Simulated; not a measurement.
Timings for Mo19Co: PBE and r²SCAN

The system is a slab of composition Mo19Co. A relaxation of the atoms at the r²SCAN+rVV10 level (20 atoms, 8×8×1 k mesh) finished in 15 min, on 4 threads of an Intel Xeon 6975P-C (Granite Rapids).

Starting cell: 20 atoms, edges of 5.445, 5.445 and 20.891 Å, angles of 90°, 90° and 109.5°. Relaxation of the atoms, computed with an electronic-structure code. Further output: populations. Settings: plane waves to 500 eV with PAW (an earlier set); an 8×8×1 k mesh; spin-polarised. r²SCAN+rVV10 took 15 min on 4 threads of an Intel Xeon 6975P-C (Granite Rapids). Result: no gap, net moment 2.64 μB.

Another structure of this composition, at the start: 20 atoms, edges of 5.474, 5.474 and 20.939 Å, angles of 90°, 90° and 109.5°. Relaxation of the atoms, computed with an electronic-structure code. Further output: populations. Settings: plane waves to 420 eV with PAW (an earlier set); a 5×5×1 k mesh; spin-polarised. PBE took 6.6 min on 4 threads of an Arm Neoverse V1. Result: no gap, net moment 2.44 μB.

The r²SCAN+rVV10 run was launched with:
    dft run input.yaml --threads 4 --pin off --max-ram 12288MiB --backend cpu --events-out ev --progress --plain --runs-dir out

Each time is the wall time of a single run on a host shared with other jobs, which makes it rough. The program was a development build of December 2026, and later builds may differ in speed. With spin, its times can include a search for a lower state. Some runs may not have reached the lowest state. Results belong to these settings; their convergence is not shown here.
